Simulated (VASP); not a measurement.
# YRh3PtIn2B: results and run times by method

The system is an interface cell of composition YRh3PtIn2B. A run at the r²SCAN level (8 atoms, 3×4×3 shifted k mesh) took 11 min in VASP, with 1 MPI rank on an Intel Xeon.

Cell: 8 atoms, edges of 6.081, 4.314 and 5.656 Å, angles of 89.9°, 90.2° and 90.2°. Single points with forces, stress, populations and fields on a grid, computed with VASP 6.6.1. Settings: a 3×4×3 shifted k mesh; spin-polarised.
- RPBE (plane waves to 420 eV with PAW (B, In_d, Pt, Rh_pv, Y_sv)): 4.3 min with 1 MPI rank on an AMD EPYC 7R13 (Zen 3); no gap, largest force 5.762 eV/Å
- r²SCAN (plane waves to 460 eV with PAW (B, In_d, Pt, Rh_pv, Y_sv)): 11 min with 1 MPI rank on an Intel Xeon; no gap, largest force 5.504 eV/Å

No ratio is drawn from the two times, since the runs differ in hardware and settings. The forces show that the atoms are well away from equilibrium. The time of r²SCAN includes a first step with PBE, which took 3.7 min. A busy host probably lengthened the run of RPBE.

Each step of the r²SCAN run was launched with `mpirun -np 1 vasp_std > vasp.out`.

Times are wall-clock times, each measured once on a shared host, where other jobs can slow it. The results hold for the settings shown, and need not be converged.
